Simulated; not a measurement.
# C4H8FGa at 2 levels of theory: results, times and hardware

C4H8FGa (SMILES C=C[CH2][GaH][CH2]F) has 14 atoms, and is taken here as neutral and with spin multiplicity 1. A run at the r²SCAN-D4/def2-SVP level (142 basis functions) took 1.7 s, on 2 threads of an Intel Xeon 6975P-C (Granite Rapids). Every run below took under ten seconds.

Neighbour distances include: Ga–C 2.06 to 2.07 Å, C–F 1.42 Å, C–C 1.33 to 1.49 Å, Ga–H 1.60 Å. Single points, run with an electronic-structure code. Each run used 2 threads of an Intel Xeon 6975P-C (Granite Rapids).
- r²SCAN-D4 (def2-SVP, 142 functions; no search from other starts): 1.7 s; energy −2181.27539 hartree, HOMO–LUMO gap 3.79 eV
- HF (STO-3G, 51 functions): 0.81 s; energy −2153.08757 hartree

No ratio is drawn from the two times, since the runs differ in settings.

The r²SCAN-D4/def2-SVP run was launched with `dft run input.yaml --threads 2 --pin off --max-ram 5220MiB --events-out events.jsonl --progress --plain --runs-dir runs`.

Each time is the wall time of a single run on a shared host, where other jobs can slow it. The times of the program are those of a development build of December 2026. Unless noted, its times include a search for a lower state from other starts. The results hold for the settings shown, and need not be converged.
